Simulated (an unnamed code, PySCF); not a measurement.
# What PBE cost for C2H5NO2

C2H5NO2 (SMILES NC(O)=CO) has 10 atoms, and is taken here as neutral and with spin multiplicity 3, which need not be its ground state.

Neighbour distances include: C–O 1.36 to 1.37 Å, C–N 1.41 Å, C–C 1.33 Å, O–H 0.96 to 0.97 Å. Single points, run with PySCF 2.14.0. Settings: cc-pVDZ (95 functions); unrestricted. Each one ran with 1 thread of an Arm Neoverse V1.

| Method | Energy (hartree) | Dipole (D) | Wall time |
| --- | --- | --- | --- |
| PBE | −283.93059 | 1.40 | 53 s |
| SVWN5 | −282.00869 | 1.47 | 36 s |
| M06-L | −284.21552 | 1.40 | 2.1 min |
| r²SCAN | −284.11022 | 1.45 | 2.2 min |
| B3LYP | −284.24961 | 1.44 | 56 s |
| PBE0 | −283.94378 | 1.48 | 58 s |
| ωB97X | −284.17829 | 1.52 | 74 s |

At the same numerical settings on the same kind of machine, r²SCAN took about 2.5 times as long as PBE, and PBE0 about 1.1 times. No ratio to PBE is drawn for M06-L, because of possibly different loads on the hosts.

The geometry is the same as above. Single point, run with the unnamed code. Settings: pcseg-2 (220 functions); restricted open-shell. RPA@HF (5 frozen orbitals) result: energy −283.88496 hartree, correlation energy −1.13258 hartree.

The RPA@HF/pcseg-2 run was launched with `dft run in.yaml --threads 4 --pin off --events-out ev --progress --plain --max-ram 10444MiB`.

Times are wall-clock times, each measured once on a host shared with other jobs, which makes it rough. The unnamed code was a development build of December 2026. Results belong to these settings; their convergence is not shown here.
